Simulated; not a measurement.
What PBE and CCSD(T) cost for C3H5

C3H5 has 8 atoms, and is taken here with a charge of +1 and with spin multiplicity 1. A run at the CCSD(T)/def2-TZVPP level (163 basis functions) needed 16 s, on 2 threads of an Arm Neoverse V2. Every run below took under a minute.

Neighbour distances: C–C 1.20 to 1.43 Å, C–H 1.07 to 1.22 Å. Single points, run with an electronic-structure code. Settings: def2-TZVPP (163 functions). Hardware for each run: 2 threads of an Arm Neoverse V2.

Method     Energy (hartree)  Correlation energy (hartree)  HOMO–LUMO gap (eV)  Wall time  Notes
PBE-D4     −116.74917        –                             –                   1.1 s
r²SCAN-D4  −116.83090        –                             –                   2.2 s
B3LYP-D4   −116.91672        –                             –                   1.5 s
PBE0-D4    −116.75891        –                             7.27                1.5 s
ωB97M-V    −116.84167        –                             –                   4.6 s
CCSD(T)    −116.64072        −0.53129                      –                   16 s       3 frozen orbitals

On like hardware and at like settings, r²SCAN-D4 took about 1.9 times as long as PBE-D4, ωB97M-V about 4.0 times and CCSD(T) about 13 times.

The CCSD(T) run was launched with:
    dft run in.yaml --threads 2 --pin off --events-out ev --progress --plain --max-ram 4352MiB

Each time is the wall time of a single run on a host shared with other jobs, which makes it rough. The program was a development build of December 2026, and later builds may differ in speed. Unless noted, its times include a search for a lower state from other starts. Results belong to these settings; their convergence is not shown here.
